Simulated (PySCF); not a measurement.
# C6H8OSSi at 2 levels of theory: results, times and hardware

C6H8OSSi (SMILES [SiH3]OC=Cc1cccs1) has 17 atoms, and is taken here as neutral and with spin multiplicity 1. An NMR calculation at the PBE0/pcSseg-1 level (207 basis functions) needed 43 s in PySCF, on 1 thread of an Arm Neoverse V1. Every run below took under a minute.

Neighbour distances include: Si–O 1.68 Å, C–S 1.72 to 1.74 Å, C–O 1.35 Å, C–C 1.34 to 1.45 Å. NMR calculations, run with PySCF 2.14.0 (with in-house routines). Settings: pcSseg-1 (207 functions); density fitting. Hardware for each run: 1 thread of an Arm Neoverse V1.
- KT2: 55 s; mean C shielding 61.2 ppm, mean H shielding 25.18 ppm, HOMO–LUMO gap 3.27 eV
- PBE0 (continuum solvent, dichloromethane): 43 s; mean C shielding 51.9 ppm, mean H shielding 25.04 ppm, HOMO–LUMO gap 4.96 eV

No cost ratio is given, since the runs differ in settings.

Each time is the wall time of a single run on a shared host, where other jobs can slow it. Results belong to these settings; their convergence is not shown here.
